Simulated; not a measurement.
# C5H2ClNO: results and run times by method

C5H2ClNO (SMILES N#Cc1cocc1Cl) has 10 atoms, and is taken here as neutral and with spin multiplicity 1. A run at the CCSD(T)/def2-SVP level (126 basis functions) took 85 s, on 2 threads of an AMD EPYC (Zen 3). Every run below took under five minutes.

Neighbour distances include: C–Cl 1.71 Å, C–O 1.35 to 1.37 Å, C–N 1.17 Å, C–C 1.37 to 1.45 Å. Single points, run with an electronic-structure code. Hardware for each run: 2 threads of an AMD EPYC (Zen 3).

| Method | Basis | Energy (hartree) | Correlation energy (hartree) | Wall time | Notes |
| --- | --- | --- | --- | --- | --- |
| MP2 | def2-TZVPP (287 functions) | −780.76956 | −1.37796 | 45 s | 12 frozen orbitals |
| CCSD(T) | def2-SVP (126 functions) | −780.05239 | −1.18635 | 85 s | 12 frozen orbitals |

No ratio is drawn from the two times, since the runs differ in settings.

Another geometry was used too. Neighbour distances include: C–Cl 1.70 Å, C–O 1.33 to 1.34 Å, C–N 1.15 Å, C–C 1.36 to 1.43 Å. Single point, run with an electronic-structure code. Settings: def2-SVP (126 functions); no search from other starts. r²SCAN-D4 took 10 s on 2 threads of an AMD EPYC (Zen 3). Result: energy −781.27055 hartree, HOMO–LUMO gap 4.65 eV.

The CCSD(T)/def2-SVP run was launched with `dft run input.yaml --threads 2 --pin off --max-ram 5220MiB --events-out events.jsonl --progress --plain --runs-dir runs`.

Times are wall-clock times, each measured once on a host shared with other jobs, which makes it rough. The program was a development build of December 2026, and later builds may differ in speed. Unless noted, its times include a search for a lower state from other starts. Results belong to these settings; their convergence is not shown here.
